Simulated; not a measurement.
# Timings for CH2AgOZn: r²SCAN, CCSD(T) and more

CH2AgOZn has 6 atoms, and is taken here with a charge of −1 and with spin multiplicity 1. A run at the CCSD(T)/def2-SVPD level (127 basis functions) needed 67 s, on 2 threads of an Arm Neoverse V2. Every run below took under five minutes.

Neighbour distances include: Ag–Zn 2.96 Å, Ag–C 2.15 Å, C–O 1.23 Å, Ag–H 1.68 Å. Single points, run with an electronic-structure code. Settings: core potential. Hardware for each run: 2 threads of an Arm Neoverse V2.

| Method | Basis | Energy (hartree) | Correlation energy (hartree) | HOMO–LUMO gap (eV) | Wall time | Notes |
| --- | --- | --- | --- | --- | --- | --- |
| PBE0 | def2-TZVPD (186 functions) | −2040.59608 | – | 4.03 | 7.2 s | also forces |
| MP2 | def2-TZVPPD (234 functions) | −2039.78588 | −1.96001 | – | 7.8 s | 7 frozen orbitals |
| CCSD(T) | def2-SVPD (127 functions) | −2038.54182 | −1.11998 | – | 67 s | 7 frozen orbitals |

No ratio to PBE0/def2-TZVPD is drawn for MP2/def2-TZVPPD or CCSD(T)/def2-SVPD, since the runs differ in settings.

Another geometry was used too. Neighbour distances include: Ag–Zn 2.56 Å, Ag–C 2.12 Å, C–O 1.26 Å, Ag–H 1.58 Å. Single point, computed with an electronic-structure code. Settings: def2-SVPD (127 functions); no search from other starts; core potential. r²SCAN-D4 took 3.3 s on 2 threads of an Arm Neoverse V2. Result: energy −2040.54107 hartree.

The CCSD(T)/def2-SVPD run was launched with `dft run input.yaml --threads 2 --pin off --max-ram 4350MiB --events-out events.jsonl --progress --plain --runs-dir runs`.

Each time is the wall time of a single run on a host shared with other jobs, which makes it rough. The program was a development build of December 2026, and later builds may differ in speed. Unless noted, its times include a search for a lower state from other starts. Results belong to these settings; their convergence is not shown here.
